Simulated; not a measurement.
# Timings for C3H9AlSSi: MP2 and CCSD(T)

C3H9AlSSi (SMILES CC=[CH][AlH][S][SiH3]) has 15 atoms, and is taken here as neutral and with spin multiplicity 3, which need not be its ground state. A run at the CCSD(T)/def2-SVP level (141 basis functions) took 48 s, on 4 threads of an Intel Xeon Platinum 8175M (Skylake). Every run below took under a minute.

Neighbour distances include: Si–S 2.15 Å, Al–S 2.20 Å, Al–C 1.94 Å, C–C 1.45 to 1.50 Å. Single points, computed with an electronic-structure code. Settings: unrestricted. Each run used 4 threads of an Intel Xeon Platinum 8175M (Skylake).

| Method | Basis | Energy (hartree) | Correlation energy (hartree) | Wall time | Notes |
| --- | --- | --- | --- | --- | --- |
| MP2 | def2-TZVPP (345 functions) | −1048.12306 | −0.83501 | 14 s | 18 frozen orbitals |
| CCSD(T) | def2-SVP (141 functions) | −1047.60690 | −0.77100 | 48 s | 18 frozen orbitals |

No ratio is drawn from the two times, since the runs differ in settings.

The CCSD(T)/def2-SVP run was launched with `dft run input.yaml --threads 4 --pin off --max-ram 7830MiB --events-out events.jsonl --progress --plain --runs-dir runs`.

Times are wall-clock times, each measured once on a shared host, where other jobs can slow it. The program was a development build of December 2026, and later builds may differ in speed. Unless noted, its times include a search for a lower state from other starts. The results hold for the settings shown, and need not be converged.
